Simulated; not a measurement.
# Timings for B2SiH2OF: HF and r²SCAN

B2SiH2OF has 7 atoms, and is taken here as neutral and with spin multiplicity 2. A run at the r²SCAN-D4/def2-SVP level (84 basis functions) finished in 4.8 s, on 1 thread of an Arm Neoverse V2. Every run below took under ten seconds.

Neighbour distances include: Si–F 1.66 Å, B–Si 1.93 Å, B–O 1.39 Å, B–B 2.08 Å. Single points, computed with an electronic-structure code. Settings: unrestricted. Each one ran with 1 thread of an Arm Neoverse V2.

| Method | Basis | Energy (hartree) | Wall time | Notes |
| --- | --- | --- | --- | --- |
| r²SCAN-D4 | def2-SVP (84 functions) | −515.08497 | 4.8 s | no search from other starts |
| HF | STO-3G (31 functions) | −507.40331 | 0.24 s |  |

No cost ratio is given, since the runs differ in settings.

The r²SCAN-D4/def2-SVP run was launched with `dft run input.yaml --threads 1 --pin off --max-ram 2610MiB --events-out events.jsonl --progress --plain --runs-dir runs`.

Each time is the wall time of a single run on a host shared with other jobs, which makes it rough. The times of the program are those of a development build of December 2026. Unless noted, its times include a search for a lower state from other starts. The results hold for the settings shown, and need not be converged.
